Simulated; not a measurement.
# What PBE and CCSD(T) cost for C5H12S

C5H12S has 18 atoms, and is taken here with a charge of +1 and with spin multiplicity 2. A run at the CCSD(T)/def2-TZVPP level (365 basis functions) took 89 s, on one NVIDIA H100 GPU and 2 threads of an AMD EPYC 7R13 (Zen 3). Every run below took under five minutes.

Neighbour distances: C–S 1.81 Å, C–C 1.52 to 1.53 Å, S–H 1.34 Å, C–H 1.09 to 1.10 Å. Single points, computed with an electronic-structure code. Settings: unrestricted. Each run used one NVIDIA H100 GPU and 2 threads of an AMD EPYC 7R13 (Zen 3).

| Method | Basis | Energy (hartree) | Correlation energy (hartree) | Wall time | Notes |
| --- | --- | --- | --- | --- | --- |
| PBE-D4 | def2-TZVPP (365 functions) | −595.27286 | – | 6.5 s |  |
| r²SCAN-D4 | def2-TZVPP (365 functions) | −595.56538 | – | 7.5 s |  |
| B3LYP-D4 | def2-TZVPP (365 functions) | −595.76055 | – | 3.8 s |  |
| PBE0-D4 | def2-TZVPP (365 functions) | −595.33810 | – | 2.6 s |  |
| ωB97M-V | def2-TZVPP (365 functions) | −595.56367 | – | 10 s |  |
| B2PLYP | def2-TZVPP (365 functions) | −595.38686 | – | 8.0 s | 10 frozen orbitals |
| MP2 | def2-QZVPP (715 functions) | −594.76277 | −1.08979 | 7.5 s | 10 frozen orbitals |
| CCSD(T) | def2-TZVPP (365 functions) | −594.79744 | −1.14509 | 89 s | 10 frozen orbitals |

No ratio to PBE-D4/def2-TZVPP is drawn for the higher levels, because of different settings or searches for a lower state.

The CCSD(T)/def2-TZVPP run was launched with `dft run in.yaml --threads 2 --pin off --events-out ev --progress --plain --max-ram 20480MiB --backend cuda --devices 0, --max-vram 18GiB`.

Each time is the wall time of a single run on a shared host, where other jobs can slow it. Other jobs may have used the GPU too. The times of the program are those of a development build of December 2026. Unless noted, its times include a search for a lower state from other starts. Results belong to these settings; their convergence is not shown here.
